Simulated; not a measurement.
# AlSiH5O: results and run times by method

AlSiH5O has 8 atoms, and is taken here as neutral and with spin multiplicity 1. A geometry optimisation at the PBE0-D4/def2-TZVP level (135 basis functions) took 96 s, on 2 threads of an Arm Neoverse V2. Every run below took under five minutes.

Neighbour distances at the start: Al–Si 2.54 Å, Al–O 1.76 Å, Si–H 1.42 to 1.53 Å, O–H 0.92 Å. Geometry optimisation, run with an electronic-structure code. Settings: def2-TZVP (135 functions). PBE0-D4 took 96 s on 2 threads of an Arm Neoverse V2. Result: energy −609.89711 hartree, dipole 1.10 D.

Neighbour distances at the start: Al–Si 2.45 Å, Al–O 1.70 Å, Si–H 1.42 to 1.49 Å, O–H 0.96 Å. Geometry optimisation, computed with an electronic-structure code. Settings: def2-SVP (75 functions). PBE-D4 took 27 s on 2 threads of an Arm Neoverse V2. Result: energy −609.56004 hartree, dipole 1.33 D.

The PBE0-D4/def2-TZVP run was launched with `dft run in.yaml --threads 2 --pin off --events-out ev --progress --plain --max-ram 4352MiB`.

Times are wall-clock times, each measured once on a host shared with other jobs, which makes it rough. The program was a development build of December 2026, and later builds may differ in speed. Unless noted, its times include a search for a lower state from other starts. The results hold for the settings shown, and need not be converged.
